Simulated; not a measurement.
# How long does r²SCAN take for Cu2O?

The system is a crystal of composition Cu2O. A relaxation of cell and atoms at the r²SCAN+rVV10 level (6 atoms, 12×12×4 k mesh) finished in 49 s, on 2 threads of an Arm Neoverse V2. Every run below took under a minute.

Starting cell: 6 atoms, space group P6_3/mmc, edges of 3.423, 3.423 and 6.308 Å, angles of 90°, 90° and 120°, 10.67 Å³ per atom. Relaxation of cell and atoms, computed with an electronic-structure code. Further output: fields on a grid. Settings: plane waves to 500 eV with PAW; a 12×12×4 k mesh; no spin polarisation. r²SCAN+rVV10 took 49 s on 2 threads of an Arm Neoverse V2. Result: relaxed volume 10.70 Å³/atom, no gap.

Starting cell: 6 atoms, space group P6_3/mmc, edges of 4.021, 4.021 and 5.469 Å, angles of 90°, 90° and 120°, 12.76 Å³ per atom. Relaxation of cell and atoms, run with an electronic-structure code. Settings: plane waves to 420 eV with PAW; a 6×6×4 k mesh; no spin polarisation. PBEsol took 34 s on 2 threads of an Arm Neoverse V2. Result: relaxed volume 10.67 Å³/atom, no gap.

The r²SCAN+rVV10 run was launched with `dft run input.yaml --threads 2 --pin off --max-ram 2211MiB --backend cpu --events-out ev --progress --plain --runs-dir out`.

Times are wall-clock times, each measured once on a host shared with other jobs, which makes it rough. The program was a development build of December 2026, and later builds may differ in speed. Results belong to these settings; their convergence is not shown here.
